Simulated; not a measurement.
# How long does HSE06 take for NaGa15O24?

The system is a supercell of composition NaGa15O24 with a charge of −1 per cell. A run at the HSE06 level (40 atoms, 1×1×1 shifted k mesh) needed 7.3 min, on 8 threads of an Arm Neoverse V1, building on an earlier run.

Cell: 40 atoms, edges of 5.399, 10.798 and 10.798 Å, angles of 55.9°, 10.06 Å³ per atom. Single points with forces, computed with an electronic-structure code. Settings: a 1×1×1 shifted k mesh; spin-polarised; total moment held. Each run used 8 threads of an Arm Neoverse V1.

| Method | Basis | Gap (eV) | Largest force (eV/Å) | Net moment (μB) | Wall time | Notes |
| --- | --- | --- | --- | --- | --- | --- |
| LDA | PAW (an earlier set), 420 eV | 0.04 | 0.353 | 1.00 | 12 s |  |
| PBE | PAW (an earlier set), 550 eV | 0.05 | 0.075 | 1.00 | 17 s |  |
| r²SCAN | PAW (an earlier set), 500 eV | 0.09 | 0.268 | 1.00 | 24 s |  |
| HSE06 | PAW (an earlier set), 420 eV | 0.67 | 1.200 | 1.00 | 7.3 min | started from an earlier run; also populations, field gradients and analysis of states |

No ratio to PBE is drawn for r²SCAN or HSE06, since the runs differ in settings. The gap is 0.63 eV wider with HSE06 than with LDA. At one k point in this cell, the results of HSE06 may be off.

The HSE06 run was launched with `dft run input.yaml --threads 8 --pin off --max-ram 19783MiB --backend cpu --events-out ev --progress --plain --runs-dir out`.

Times are wall-clock times, each measured once on a host shared with other jobs, which makes it rough. The program was a development build of December 2026, and later builds may differ in speed. With spin, its times can include a search for a lower state. Gaps lie between the cell's highest filled and lowest empty level on the k mesh. The 1×1×1 mesh is coarse, and a denser one would cost more. The results hold for the settings shown, and need not be converged.
